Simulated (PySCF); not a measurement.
How long does PBE0 take for C3H6AsN?

C3H6AsN (SMILES CC([AsH2])C#N) has 11 atoms, and is taken here as neutral and with spin multiplicity 1. A TDDFT calculation at the PBE0/def2-SVPD level (166 basis functions) needed 23 s in PySCF, on 1 thread of an Arm Neoverse V1. Every run below took under a minute.

Neighbour distances include: C–As 2.02 Å, C–N 1.14 Å, C–C 1.43 to 1.53 Å, As–H 1.50 to 1.51 Å. TDDFT calculation with polarisability and fields on a grid, run with PySCF 2.14.0 (with in-house routines). Settings: def2-SVPD (166 functions); density fitting. PBE0 (6 singlets and 2 triplets) took 23 s on 1 thread of an Arm Neoverse V1. Result: lowest singlet excitation 6.33 eV, HOMO–LUMO gap 7.45 eV.

Another geometry was used too. Neighbour distances include: C–As 2.01 Å, C–N 1.16 Å, C–C 1.45 to 1.53 Å, As–H 1.53 Å. TDDFT calculation with polarisability, run with PySCF 2.14.0 (with in-house routines). Settings: def2-SVPD (166 functions); density fitting; continuum solvent, benzene. B3LYP (6 singlets) took 13 s on 1 thread of an AMD EPYC 7B13 (Zen 3). Result: lowest singlet excitation 6.11 eV, HOMO–LUMO gap 6.99 eV.

Times are wall-clock times, each measured once on a host shared with other jobs, which makes it rough. The results hold for the settings shown, and need not be converged.
